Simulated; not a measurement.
# What HF and r²SCAN cost for C6H7NO2

C6H7NO2 (SMILES C=C(O)C1=CC1=C(N)O) has 16 atoms, and is taken here as neutral and with spin multiplicity 1. A run at the r²SCAN-D4/def2-SVP level (161 basis functions) took 3.3 s, on 2 threads of an Intel Xeon Platinum 8375C (Ice Lake). Every run below took under ten seconds.

Neighbour distances include: C–O 1.37 to 1.38 Å, C–N 1.42 Å, C–C 1.31 to 1.47 Å, O–H 0.96 Å. Single points, computed with an electronic-structure code. Hardware for each run: 2 threads of an Intel Xeon Platinum 8375C (Ice Lake).

| Method | Basis | Energy (hartree) | HOMO–LUMO gap (eV) | Wall time | Notes |
| --- | --- | --- | --- | --- | --- |
| r²SCAN-D4 | def2-SVP (161 functions) | −437.33776 | 1.87 | 3.3 s | no search from other starts |
| HF | STO-3G (52 functions) | −429.69289 | – | 0.65 s |  |

No cost ratio is given, since the runs differ in settings.

The r²SCAN-D4/def2-SVP run was launched with `dft run input.yaml --threads 2 --pin off --max-ram 5220MiB --events-out events.jsonl --progress --plain --runs-dir runs`.

Each time is the wall time of a single run on a shared host, where other jobs can slow it. The times of the program are those of a development build of December 2026. Unless noted, its times include a search for a lower state from other starts. Results belong to these settings; their convergence is not shown here.
